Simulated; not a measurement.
# How long does r²SCAN take for C2H6BeGe?

C2H6BeGe (SMILES [BeH][CH](C)[GeH]) has 10 atoms, and is taken here as neutral and with spin multiplicity 1. A run at the r²SCAN-D4/def2-SVP level (99 basis functions) finished in 2.1 s, on 2 threads of an Arm Neoverse V1. Every run below took under ten seconds.

Neighbour distances include: Ge–C 2.02 Å, C–C 1.54 Å, Be–C 1.70 Å, Ge–H 1.65 Å. Single points, run with an electronic-structure code. Each run used 2 threads of an Arm Neoverse V1.
- r²SCAN-D4 (def2-SVP, 99 functions; no search from other starts): 2.1 s; energy −2171.09697 hartree
- HF (STO-3G, 39 functions): 0.20 s; energy −2144.41273 hartree

No cost ratio is given, since the runs differ in settings.

The r²SCAN-D4/def2-SVP run was launched with `dft run input.yaml --threads 2 --pin off --max-ram 4350MiB --events-out events.jsonl --progress --plain --runs-dir runs`.

Times are wall-clock times, each measured once on a host shared with other jobs, which makes it rough. The program was a development build of December 2026, and later builds may differ in speed. Unless noted, its times include a search for a lower state from other starts. The results hold for the settings shown, and need not be converged.
